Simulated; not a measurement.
How long does CCSD(T) take for C4H3ClO2?

C4H3ClO2 (SMILES Oc1occc1Cl) has 10 atoms, and is taken here as neutral and with spin multiplicity 1. A run at the CCSD(T)/def2-SVP level (117 basis functions) finished in 19 s, on 2 threads of an Intel Xeon. Every run below took under a minute.

Neighbour distances include: C–Cl 1.73 Å, C–O 1.33 to 1.38 Å, C–C 1.36 to 1.43 Å, O–H 0.97 Å. Single points, computed with an electronic-structure code. Hardware for each run: 2 threads of an Intel Xeon.

Method   Basis                       Energy (hartree)  Correlation energy (hartree)  Wall time  Notes
MP2      def2-TZVPP (270 functions)  −763.81287        −1.28040                      13 s       11 frozen orbitals
CCSD(T)  def2-SVP (117 functions)    −763.10418        −1.08522                      19 s       11 frozen orbitals

No ratio is drawn from the two times, since the runs differ in settings.

Another geometry was used too. Neighbour distances include: C–Cl 1.72 Å, C–O 1.33 to 1.36 Å, C–C 1.36 to 1.42 Å, O–H 0.97 Å. Single point, run with an electronic-structure code. Settings: def2-SVP (117 functions); no search from other starts. r²SCAN-D4 took 1.6 s on 2 threads of an Intel Xeon. Result: energy −764.28306 hartree.

The CCSD(T)/def2-SVP run was launched with:
    dft run input.yaml --threads 2 --pin off --max-ram 4350MiB --events-out events.jsonl --progress --plain --runs-dir runs

Times are wall-clock times, each measured once on a shared host, where other jobs can slow it. The program was a development build of December 2026, and later builds may differ in speed. Unless noted, its times include a search for a lower state from other starts. The results hold for the settings shown, and need not be converged.
